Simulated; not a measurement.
# The cost of calculations on ZrSiTe

The system is a crystal of composition ZrSiTe. A run at the HSE06 level (6 atoms, 10×10×4 k mesh) took 5.8 min, on 8 threads of an Arm Neoverse V1. Every run below took under ten minutes.

Cell: 6 atoms, space group P4/nmm, edges of 3.678, 3.678 and 8.738 Å, angles of 90°, 19.70 Å³ per atom. Single points with forces and stress, run with an electronic-structure code. Settings: plane waves to 420 eV with PAW; no spin polarisation.
- PBEsol-D3(BJ) (10×10×4 mesh; also bands on a path, DOS and fields on a grid): 92 s on 1 thread of an Intel Xeon at 2.5 GHz (Skylake/Cascade Lake); no gap, pressure 0.0 GPa, largest force 0.000 eV/Å
- HSE06 (10×10×4 mesh; also bands on a path): 5.8 min on 8 threads of an Arm Neoverse V1; no gap, pressure 6.8 GPa, largest force 0.017 eV/Å
- PBE0 (8×8×4 mesh): 3.2 min on 4 threads of an Intel Xeon Platinum 8259CL (Cascade Lake); no gap, pressure 6.9 GPa, largest force 0.098 eV/Å

No ratio to PBEsol-D3(BJ) is drawn for HSE06 or PBE0, since the runs differ in hardware and settings.

The HSE06 run was launched with `dft run input.yaml --threads 8 --pin off --max-ram 20480MiB --backend cpu --events-out ev --progress --plain --runs-dir out`.

Times are wall-clock times, each measured once on a host shared with other jobs, which makes it rough. The times of the program are those of a development build of December 2026. Results belong to these settings; their convergence is not shown here.
